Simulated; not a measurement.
# Timings for C6H6S: r²SCAN, CCSD(T) and more

C6H6S (SMILES S=C1C=CC=CC1) has 13 atoms, and is taken here as neutral and with spin multiplicity 1. A run at the CCSD(T)/def2-SVP level (132 basis functions) took 19 s, on 4 threads of an Arm Neoverse V1.

Neighbour distances: C–S 1.66 Å, C–C 1.36 to 1.52 Å, C–H 1.10 to 1.11 Å. Single points, run with an electronic-structure code. Each one ran with 4 threads of an Arm Neoverse V1.

| Method | Basis | Energy (hartree) | Correlation energy (hartree) | Wall time | Notes |
| --- | --- | --- | --- | --- | --- |
| MP2 | def2-TZVPP (312 functions) | −629.39826 | −1.12070 | 11 s | 11 frozen orbitals |
| CCSD(T) | def2-SVP (132 functions) | −628.90134 | −1.01189 | 19 s | 11 frozen orbitals |

No ratio is drawn from the two times, since the runs differ in settings.

Another geometry was used too. Neighbour distances: C–S 1.65 Å, C–C 1.34 to 1.50 Å, C–H 1.08 to 1.10 Å. Single point, run with an electronic-structure code. Settings: def2-SVP (132 functions); no search from other starts. r²SCAN-D4 took 1.8 s on 4 threads of an Arm Neoverse V1. Result: energy −629.94409 hartree.

The CCSD(T)/def2-SVP run was launched with `dft run input.yaml --threads 4 --pin off --max-ram 7830MiB --events-out events.jsonl --progress --plain --runs-dir runs`.

Times are wall-clock times, each measured once on a shared host, where other jobs can slow it. The times of the program are those of a development build of December 2026. Unless noted, its times include a search for a lower state from other starts. The results hold for the settings shown, and need not be converged.
